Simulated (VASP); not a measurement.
# In7Al: results and run times by method

The system is a crystal of composition In7Al. A run at the r²SCAN level (8 atoms, 12×12×2 k mesh) needed 45 min in VASP, with 1 MPI rank on an Intel Xeon (Emerald Rapids).

Cell: 8 atoms, space group P-6m2, edges of 3.328, 3.328 and 22.046 Å, angles of 90°, 90° and 120°, 26.43 Å³ per atom. Single points with forces, stress and fields on a grid, run with VASP 6.6.1. Settings: a 12×12×2 k mesh; no spin polarisation.

| Method | Basis | Gap (eV) | Pressure (GPa) | Largest force (eV/Å) | Wall time | Hardware |
| --- | --- | --- | --- | --- | --- | --- |
| PBE | PAW (Al, In_d), 500 eV | none | 0.0 | 0.001 | 6.1 min | 1 MPI rank, AMD EPYC (Zen 5) |
| r²SCAN | PAW (Al, In_d), 550 eV | none | −1.6 | 0.040 | 45 min | 1 MPI rank, Intel Xeon (Emerald Rapids) |

No cost ratio is given, since the runs differ in hardware and settings. The time of r²SCAN includes a first step with PBE, which took 8.4 min.

Each step of the r²SCAN run was launched with `mpirun -np 1 vasp_std > vasp.out`.

Times are wall-clock times, each measured once on a host shared with other jobs, which makes it rough. The results hold for the settings shown, and need not be converged.
